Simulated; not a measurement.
# CH6Ge at 12 levels of theory: results, times and hardware

CH6Ge has 8 atoms, and is taken here as neutral and with spin multiplicity 3, which need not be its ground state. A run at the CCSDT(Q)/cc-pVDZ level (71 basis functions) took 4.6 s, on one NVIDIA H100 GPU and 2 threads of an AMD EPYC 7R13 (Zen 3). Every run below took under ten seconds.

Neighbour distances: Ge–H 1.53 Å, C–H 1.08 to 1.30 Å. No bond of normal length joins GeH3 and CH3, which come within 2.05 Å. The geometry need not be a minimum. Single points, run with an electronic-structure code. Settings: cc-pVDZ (71 functions).

| Method | Energy (hartree) | Correlation energy (hartree) | Wall time | Hardware | Notes |
| --- | --- | --- | --- | --- | --- |
| PBE | −2118.13811 | – | 1.6 s | 1 thread, AMD EPYC 7R13 (Zen 3) | unrestricted |
| B97M-V | −2118.13228 | – | 8.0 s | 1 thread, AMD EPYC 7R13 (Zen 3) | unrestricted |
| r²SCAN | −2118.49018 | – | 3.3 s | 1 thread, AMD EPYC 7R13 (Zen 3) | unrestricted |
| HF | −2116.55988 | – | 1.1 s | 1 thread, AMD EPYC 7R13 (Zen 3) | unrestricted |
| B3LYP | −2118.57907 | – | 2.3 s | 1 thread, AMD EPYC 7R13 (Zen 3) | unrestricted |
| PBE0 | −2118.20802 | – | 2.3 s | 1 thread, AMD EPYC 7R13 (Zen 3) | unrestricted |
| ωB97M-V | −2118.35480 | – | 8.0 s | 1 thread, AMD EPYC 7R13 (Zen 3) | unrestricted |
| B2PLYP | −2118.04377 | – | 2.8 s | 1 thread, AMD EPYC 7R13 (Zen 3) | 15 frozen orbitals; unrestricted |
| RPA@PBE | −2116.98792 | −0.45856 | 2.1 s | 1 thread, AMD EPYC 7R13 (Zen 3) | 15 frozen orbitals; unrestricted |
| MRCISD+Q(4,4) | −2116.83782 | – | 2.2 s | 1 × NVIDIA H100 + 2 threads, AMD EPYC 7R13 (Zen 3) | frozen core; restricted open-shell |
| CCSD(T) | −2116.83955 | −0.27968 | 2.7 s | 1 thread, AMD EPYC 7R13 (Zen 3) | 15 frozen orbitals; unrestricted |
| CCSDT(Q) | −2116.84094 | −0.28106 | 4.6 s | 1 × NVIDIA H100 + 2 threads, AMD EPYC 7R13 (Zen 3) | 15 frozen orbitals; unrestricted |

No ratio to PBE is drawn for the higher levels, because of different hardware or settings or searches for a lower state. CCSDT(Q) lies 1.39 millihartree below CCSD(T).

The CCSDT(Q) run was launched with `dft run in.yaml --threads 2 --pin off --events-out ev --progress --plain --max-ram 16896MiB --backend cuda --devices 0, --max-vram 18GiB`.

Each time is the wall time of a single run on a host shared with other jobs, which makes it rough. Other jobs may have used the GPU too. The program was a development build of December 2026, and later builds may differ in speed. Unless noted, its times include a search for a lower state from other starts. The results hold for the settings shown, and need not be converged.
